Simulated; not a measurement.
# The cost of calculations on AlNH6O3

AlNH6O3 (SMILES O[NH2+][AlH-]([OH])[OH]) has 11 atoms, and is taken here as neutral and with spin multiplicity 1. A run at the CCSD(T)/def2-SVP level (104 basis functions) finished in 11 s, on 2 threads of an Arm Neoverse V1. Every run below took under a minute.

Neighbour distances include: Al–O 1.73 to 1.76 Å, Al–N 2.04 Å, N–O 1.39 Å, Al–H 1.59 Å. Single points, computed with an electronic-structure code. Each one ran with 2 threads of an Arm Neoverse V1.

| Method | Basis | Energy (hartree) | Correlation energy (hartree) | Wall time | Notes |
| --- | --- | --- | --- | --- | --- |
| MP2 | def2-TZVPP (250 functions) | −525.71573 | −1.04271 | 6.3 s | 9 frozen orbitals |
| CCSD(T) | def2-SVP (104 functions) | −525.10115 | −0.87046 | 11 s | 9 frozen orbitals |

No ratio is drawn from the two times, since the runs differ in settings.

Another geometry was used too. Neighbour distances include: Al–O 1.66 Å, Al–N 2.13 Å, N–O 1.41 Å, Al–H 1.51 Å. Single point, run with an electronic-structure code. Settings: def2-SVP (104 functions); no search from other starts. r²SCAN-D4 took 2.2 s on 2 threads of an Arm Neoverse V1. Result: energy −526.05568 hartree, HOMO–LUMO gap 6.84 eV.

The CCSD(T)/def2-SVP run was launched with `dft run input.yaml --threads 2 --pin off --max-ram 5220MiB --events-out events.jsonl --progress --plain --runs-dir runs`.

Times are wall-clock times, each measured once on a host shared with other jobs, which makes it rough. The program was a development build of December 2026, and later builds may differ in speed. Unless noted, its times include a search for a lower state from other starts. Results belong to these settings; their convergence is not shown here.
